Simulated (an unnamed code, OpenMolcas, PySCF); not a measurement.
# Timings for CH3S: PBE, CCSD(T) and more

CH3S has 5 atoms, and is taken here with a charge of −1 and with spin multiplicity 3, which need not be its ground state. A run at the CCSD(T)/def2-QZVPPD level (235 basis functions) took 30 min in the unnamed code, on 4 threads of an Intel Xeon at 2.5 GHz (Skylake/Cascade Lake).

Neighbour distances: C–S 1.78 Å, C–H 1.09 to 1.10 Å. Single points, run with the unnamed code. Settings: unrestricted. Each run used 4 threads of an Intel Xeon at 2.5 GHz (Skylake/Cascade Lake).

| Method | Basis | Energy (hartree) | Correlation energy (hartree) | Wall time | Notes |
| --- | --- | --- | --- | --- | --- |
| PBE-D4 | def2-TZVPPD | −437.81815 | – | 13 s |  |
| r²SCAN-D4 | def2-TZVPPD | −437.98721 | – | 20 s |  |
| B3LYP-D4 | def2-TZVPPD | −438.07072 | – | 15 s |  |
| PBE0-D4 | def2-TZVPPD | −437.85327 | – | 12 s |  |
| ωB97M-V | def2-TZVPPD | −437.97807 | – | 24 s |  |
| B2PLYP | def2-TZVPPD | −437.86969 | – | 26 s | 6 frozen orbitals |
| CCSD(T) | def2-QZVPPD (235 functions) | −437.50921 | −0.40222 | 30 min | 6 frozen orbitals |

No ratio to PBE-D4/def2-TZVPPD is drawn for the higher levels, because of different settings or searches for a lower state. The T1 diagnostic reaches 0.095, so coupled cluster is less dependable here than usual.

Another geometry was used too. Neighbour distances: C–S 1.79 Å, C–H 1.10 to 1.11 Å. Single points, run with PySCF 2.14.0 (with in-house routines). Settings: ma-def2-TZVP (94 functions); unrestricted. Each one ran with 1 thread of an Arm Neoverse V1.

| Method | Energy (hartree) | Correlation energy (hartree) | Notes |
| --- | --- | --- | --- |
| HF | −437.09841 | – | density fitting |
| ωB97X-D3(BJ) | −438.08023 | – | density fitting |
| MP2 | −437.42253 | −0.32411 | 6 frozen orbitals |
| CCSD(T) | −437.47395 | −0.37553 | 6 frozen orbitals |

No ratio to HF is drawn for ωB97X-D3(BJ), MP2 or CCSD(T), because of different settings or a very short run. The highest filled level lies above zero in at least one run, where the extra charge is then held only by the finite basis. MP2 gives 86 % of the correlation energy of CCSD(T).

Another geometry was used too. Neighbour distances: C–S 1.81 Å, C–H 1.10 Å. Single points, run with OpenMolcas 26.06. Settings: STO-3G (17 functions); unrestricted. Each one ran with 1 thread of an Arm Neoverse V1.

| Method | Energy (hartree) |
| --- | --- |
| PBE | −432.49343 |
| r²SCAN | −432.70721 |
| HF | −431.85586 |
| M06-2X | −432.75325 |

The highest filled level lies above zero in at least one run, where the extra charge is then held only by the finite basis.

The CCSD(T)/def2-QZVPPD run was launched with `dft run input.yaml --threads 4 --pin off --max-ram 10240MiB --backend cpu --events-out ev --progress --plain --runs-dir out`.

Times are wall-clock times, each measured once on a shared host, where other jobs can slow it. The unnamed code was a development build of December 2026, and later builds may differ in speed. Unless noted, its times include a search for a lower state from other starts. The results hold for the settings shown, and need not be converged.
